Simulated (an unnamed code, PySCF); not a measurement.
# What r²SCAN and CCSD(T) cost for C4H8ClF

C4H8ClF (SMILES CC(C)C(F)Cl) has 14 atoms, and is taken here as neutral and with spin multiplicity 1. A run at the CCSD(T)/def2-SVP level (128 basis functions) took 22 s in the unnamed code, on 2 threads of an Intel Xeon at 2.7 GHz.

Neighbour distances: C–Cl 1.82 Å, C–F 1.37 Å, C–C 1.53 Å, C–H 1.11 Å. Single points, computed with the unnamed code. Each run used 2 threads of an Intel Xeon at 2.7 GHz.
- MP2 (def2-TZVPP, 309 functions; 10 frozen orbitals): 12 s; energy −716.32179 hartree, correlation energy −1.13942 hartree
- CCSD(T) (def2-SVP, 128 functions; 10 frozen orbitals): 22 s; energy −715.71356 hartree, correlation energy −0.98433 hartree

No cost ratio is given, since the runs differ in settings.

Another geometry was used too. Neighbour distances: C–Cl 1.79 Å, C–F 1.36 Å, C–C 1.52 to 1.53 Å, C–H 1.09 to 1.10 Å. NMR calculation, run with PySCF 2.14.0 (with in-house routines). Settings: pcSseg-1 (149 functions); density fitting; PBE0. Result: mean C shielding 135.5 ppm, mean H shielding 29.85 ppm, HOMO–LUMO gap 9.52 eV.

Another geometry was used too. Neighbour distances: C–Cl 1.78 Å, C–F 1.36 Å, C–C 1.53 Å, C–H 1.09 to 1.10 Å. Single point, run with the unnamed code. Settings: def2-SVP (128 functions); no search from other starts. r²SCAN-D4 took 2.4 s on 2 threads of an Intel Xeon at 2.7 GHz. Result: energy −716.78461 hartree.

The CCSD(T)/def2-SVP run was launched with `dft run input.yaml --threads 2 --pin off --max-ram 4350MiB --events-out events.jsonl --progress --plain --runs-dir runs`.

Times are wall-clock times, each measured once on a host shared with other jobs, which makes it rough. The unnamed code was a development build of December 2026, and later builds may differ in speed. Unless noted, its times include a search for a lower state from other starts. The results hold for the settings shown, and need not be converged.
